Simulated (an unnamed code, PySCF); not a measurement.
# GeSiH3OF3: results and run times by method

GeSiH3OF3 (SMILES [F][Ge]([F])([F])[O][SiH3]) has 9 atoms, and is taken here as neutral and with spin multiplicity 1. A run at the CCSD(T)/def2-TZVPP level (256 basis functions) took 7.6 min in the unnamed code, on 4 threads of an Arm Neoverse V2.

Neighbour distances: Ge–F 1.70 Å, Ge–O 1.71 Å, Si–O 1.66 Å, Si–H 1.48 Å. Single points, computed with the unnamed code. Each run used 4 threads of an Arm Neoverse V2.

| Method | Basis | Energy (hartree) | Correlation energy (hartree) | HOMO–LUMO gap (eV) | Dipole (D) | Wall time | Notes |
| --- | --- | --- | --- | --- | --- | --- | --- |
| BLYP-D4 | def2-TZVPP (256 functions) | −2743.45076 | – | 5.68 | – | 2.8 s |  |
| revPBE-D4 | def2-TZVPP (256 functions) | −2743.07383 | – | 5.84 | – | 2.5 s |  |
| B97M-V | def2-TZVPP (256 functions) | −2742.82605 | – | 6.44 | – | 9.5 s |  |
| r²SCAN-D4 | def2-TZVPP (256 functions) | −2743.23049 | – | 6.49 | 1.99 | 6.0 s | also forces |
| HSE06-D4 | def2-TZVPP (256 functions) | −2742.64946 | – | 7.50 | – | 4.7 s |  |
| PBE0-D4 | def2-TZVPP (256 functions) | −2742.67074 | – | 8.28 | – | 4.0 s |  |
| ωB97X-V | def2-TZVPP (256 functions) | −2743.05919 | – | 12.96 | – | 9.0 s |  |
| PBE-QIDH | def2-TZVPP (256 functions) | −2742.22112 | – | – | – | 7.5 s | 18 frozen orbitals |
| MP2 | def2-QZVPP (477 functions) | −2741.39424 | −1.70890 | – | – | 32 s | 18 frozen orbitals |
| RPA@PBE | def2-TZVPP (256 functions) | −2741.56618 | −2.05665 | – | – | 7.5 s | 18 frozen orbitals |
| CCSD(T) | def2-TZVPP (256 functions) | −2741.01541 | −1.40104 | – | – | 7.6 min | 18 frozen orbitals |

On like hardware and at like settings, PBE-QIDH/def2-TZVPP took about 2.7 times as long as BLYP-D4/def2-TZVPP, RPA@PBE/def2-TZVPP about 2.7 times and CCSD(T)/def2-TZVPP about 160 times. No ratio to BLYP-D4/def2-TZVPP is drawn for r²SCAN-D4/def2-TZVPP or MP2/def2-QZVPP, since the runs differ in settings.

Neighbour distances: Ge–F 1.70 Å, Ge–O 1.71 Å, Si–O 1.66 Å, Si–H 1.48 Å. Single points, computed with PySCF 2.14.0. Settings: def2-TZVPP (256 functions); density fitting. Each one ran with 2 threads of an Intel Xeon Platinum 8259CL (Cascade Lake).

| Method | Energy (hartree) | HOMO–LUMO gap (eV) | Dipole (D) | Notes |
| --- | --- | --- | --- | --- |
| PBE-D4 | −2742.58885 | 5.73 | 1.96 |  |
| r²SCAN-D4 | −2743.23037 | 6.50 | 2.00 |  |
| PBE0-D4 | −2742.67068 | 8.29 | 2.08 |  |
| PBE-QIDH | −2742.16743 | – | – | 23 frozen orbitals |

The CCSD(T)/def2-TZVPP run was launched with `dft run in.yaml --threads 4 --pin off --events-out ev --progress --plain --max-ram 11315MiB`.

Times are wall-clock times, each measured once on a host shared with other jobs, which makes it rough. The unnamed code was a development build of December 2026, and later builds may differ in speed. Unless noted, its times include a search for a lower state from other starts. Results belong to these settings; their convergence is not shown here.
